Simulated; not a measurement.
# Timings for Ru3H: PBE, PBE0 and more

Ru3H has 4 atoms, and is taken here with a charge of +1 and with spin multiplicity 1. A run at the PBE0-D4/def2-TZVP level (126 basis functions) needed 6.5 s, on 4 threads of an Arm Neoverse V2. Every run below took under ten seconds.

Neighbour distances: Ru–Ru 2.22 to 2.59 Å, Ru–H 1.56 Å. Single points, run with an electronic-structure code. Settings: def2-TZVP (126 functions); core potential. Each one ran with 4 threads of an Arm Neoverse V2.
- PBE-D4 (no search from other starts; started from an earlier run): 2.1 s; energy −285.02282 hartree
- r²SCAN-D4 (no search from other starts; started from an earlier run): 8.5 s; energy −285.00496 hartree, HOMO–LUMO gap 0.05 eV
- PBE0-D4: 6.5 s; energy −284.80461 hartree, HOMO–LUMO gap 2.10 eV

No ratio to PBE-D4 is drawn for r²SCAN-D4 or PBE0-D4, because of different settings or a start from an earlier run.

The PBE0-D4 run was launched with `dft run in.yaml --threads 4 --pin off --events-out ev --progress --plain --max-ram 3916MiB`.

Times are wall-clock times, each measured once on a shared host, where other jobs can slow it. The times of the program are those of a development build of December 2026. Unless noted, its times include a search for a lower state from other starts. Results belong to these settings; their convergence is not shown here.
